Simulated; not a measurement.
# C2H7BO2 at 12 levels of theory: results, times and hardware

C2H7BO2 has 12 atoms, and is taken here as neutral and with spin multiplicity 1. A run at the CCSD(T)/def2-TZVPP level (253 basis functions) needed 39 s, on 4 threads of an Intel Xeon 6975P-C (Granite Rapids).

Neighbour distances include: C–O 1.44 to 1.46 Å, B–O 1.41 to 1.65 Å, B–C 1.53 Å, O–H 0.97 Å. The geometry need not be a minimum. Single points, computed with an electronic-structure code. Each one ran with 4 threads of an Intel Xeon 6975P-C (Granite Rapids).

| Method | Basis | Energy (hartree) | Correlation energy (hartree) | HOMO–LUMO gap (eV) | Wall time | Notes |
| --- | --- | --- | --- | --- | --- | --- |
| LDA | def2-TZVPP (253 functions) | −253.68865 | – | – | 0.65 s |  |
| PBE-D4 | def2-TZVPP (253 functions) | −255.49617 | – | – | 0.95 s |  |
| B97M-V | def2-TZVPP (253 functions) | −255.76841 | – | – | 3.3 s |  |
| r²SCAN-D4 | def2-TZVPP (253 functions) | −255.66285 | – | – | 1.6 s |  |
| HF | STO-3G (32 functions) | −250.93556 | – | – | 0.10 s |  |
| B3LYP-D4 | def2-TZVPP (253 functions) | −255.82474 | – | – | 1.2 s |  |
| PBE0-D4 | def2-TZVPP (253 functions) | −255.51279 | – | 7.07 | 1.2 s |  |
| ωB97M-V | def2-TZVPP (253 functions) | −255.69827 | – | – | 3.0 s |  |
| PBE-QIDH | def2-TZVPP (253 functions) | −255.47178 | – | – | 2.6 s | 5 frozen orbitals |
| MP2 | def2-QZVPP (495 functions) | −255.31149 | −1.00726 | – | 12 s | 5 frozen orbitals |
| RPA@PBE | def2-TZVPP (253 functions) | −255.75205 | −1.51425 | – | 2.6 s | 5 frozen orbitals |
| CCSD(T) | def2-TZVPP (253 functions) | −255.30363 | −1.01149 | – | 39 s | 5 frozen orbitals |

On like hardware and at like settings, PBE-QIDH/def2-TZVPP took about 0.79 times as long as B97M-V/def2-TZVPP, RPA@PBE/def2-TZVPP about 0.79 times and CCSD(T)/def2-TZVPP about 12 times. A ratio under one can come from fewer iterations or a quieter host. No ratio to B97M-V/def2-TZVPP is drawn for MP2/def2-QZVPP, since the runs differ in settings.

The CCSD(T)/def2-TZVPP run was launched with `dft run in.yaml --threads 4 --pin off --events-out ev --progress --plain --max-ram 9574MiB`.

Times are wall-clock times, each measured once on a host shared with other jobs, which makes it rough. The times of the program are those of a development build of December 2026. Unless noted, its times include a search for a lower state from other starts. Results belong to these settings; their convergence is not shown here.
